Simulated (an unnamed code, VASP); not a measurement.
What PBE and r²SCAN cost for NaTiPO5

The system is a periodic cell of composition NaTiPO5. A run at the r²SCAN level (32 atoms, 4×3×3 k mesh) finished in 3.5 min in the unnamed code, on 1 thread of an Arm Neoverse V1.

Cell: 32 atoms, space group P2_1/c, edges of 6.726, 8.583 and 7.210 Å, angles of 90°, 115.4° and 90°, 11.75 Å³ per atom. Single points with forces, stress, populations, fields on a grid and field gradients, computed with the unnamed code. Settings: a 4×3×3 k mesh; no spin polarisation. Each one ran with 1 thread of an Arm Neoverse V1.

Method  Basis        Gap (eV)  Pressure (GPa)  Largest force (eV/Å)  Wall time
PBE     PAW, 420 eV  3.14      −0.1            0.173                 1.9 min
r²SCAN  PAW, 500 eV  3.52      −5.5            0.400                 3.5 min

No cost ratio is given, since the runs differ in settings.

The cell is the same as above. Single point with forces, stress and field gradients, computed with VASP 6.6.1. Settings: plane waves to 580 eV with PAW (Na_pv, O, P, Ti_sv); a 4×3×3 k mesh; no spin polarisation. r²SCAN result: gap 3.54 eV, pressure −5.9 GPa, largest force 0.511 eV/Å.

The forces show that the atoms are well away from equilibrium.

The r²SCAN (unnamed code) run was launched with:
    dft run input.yaml --threads 1 --pin off --max-ram 2560MiB --backend cpu --events-out ev --progress --plain --runs-dir out

Each time is the wall time of a single run on a shared host, where other jobs can slow it. The times of the unnamed code are those of a development build of December 2026. Gaps are read on the k mesh, which can miss the band edges. Results belong to these settings; their convergence is not shown here.
